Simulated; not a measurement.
# How long does PBE0 take for Mg2S2?

Mg2S2 has 4 atoms, and is taken here as neutral and with spin multiplicity 3, which need not be its ground state. A run at the PBE0-D4/def2-TZVP level (138 basis functions) needed 2.1 s, on 4 threads of an Arm Neoverse V2. Every run below took under ten seconds.

Neighbour distances: S–S 2.23 Å, Mg–S 2.38 Å. Single points, run with an electronic-structure code. Settings: def2-TZVP (138 functions); unrestricted; no search from other starts. Each one ran with 4 threads of an Arm Neoverse V2.
- PBE-D4 (started from an earlier run): 1.4 s; energy −1196.03850 hartree
- r²SCAN-D4 (started from an earlier run): 4.1 s; energy −1196.51946 hartree
- PBE0-D4: 2.1 s; energy −1196.13808 hartree

No ratio to PBE-D4 is drawn for r²SCAN-D4 or PBE0-D4, because of different settings or a start from an earlier run.

The PBE0-D4 run was launched with `dft run in.yaml --threads 4 --pin off --events-out ev --progress --plain --max-ram 3916MiB`.

Each time is the wall time of a single run on a shared host, where other jobs can slow it. The program was a development build of December 2026, and later builds may differ in speed. Results belong to these settings; their convergence is not shown here.
